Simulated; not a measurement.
C6H12Si: results and run times by method

C6H12Si (SMILES C=CC1([SiH3])CCC1) has 19 atoms, and is taken here as neutral and with spin multiplicity 1. A run at the CCSD(T)/def2-SVP level (162 basis functions) needed 1.7 min, on 2 threads of an Arm Neoverse V1. Every run below took under five minutes.

Neighbour distances: Si–C 1.91 Å, C–C 1.35 to 1.57 Å, Si–H 1.50 to 1.51 Å, C–H 1.10 to 1.11 Å. Single points, computed with an electronic-structure code. Each one ran with 2 threads of an Arm Neoverse V1.

Method   Basis                       Energy (hartree)  Correlation energy (hartree)  Wall time  Notes
MP2      def2-TZVPP (396 functions)  −524.29654        −1.13865                      36 s       11 frozen orbitals
CCSD(T)  def2-SVP (162 functions)    −523.86221        −1.05644                      1.7 min    11 frozen orbitals

No ratio is drawn from the two times, since the runs differ in settings.

Another geometry was used too. Neighbour distances: Si–C 1.91 Å, C–C 1.32 to 1.54 Å, Si–H 1.46 Å, C–H 1.08 to 1.09 Å. Single point, computed with an electronic-structure code. Settings: def2-SVP (162 functions); no search from other starts. r²SCAN-D4 took 6.0 s on 2 threads of an Arm Neoverse V1. Result: energy −524.85469 hartree, HOMO–LUMO gap 5.51 eV.

The CCSD(T)/def2-SVP run was launched with:
    dft run input.yaml --threads 2 --pin off --max-ram 5220MiB --events-out events.jsonl --progress --plain --runs-dir runs

Each time is the wall time of a single run on a shared host, where other jobs can slow it. The program was a development build of December 2026, and later builds may differ in speed. Unless noted, its times include a search for a lower state from other starts. Results belong to these settings; their convergence is not shown here.
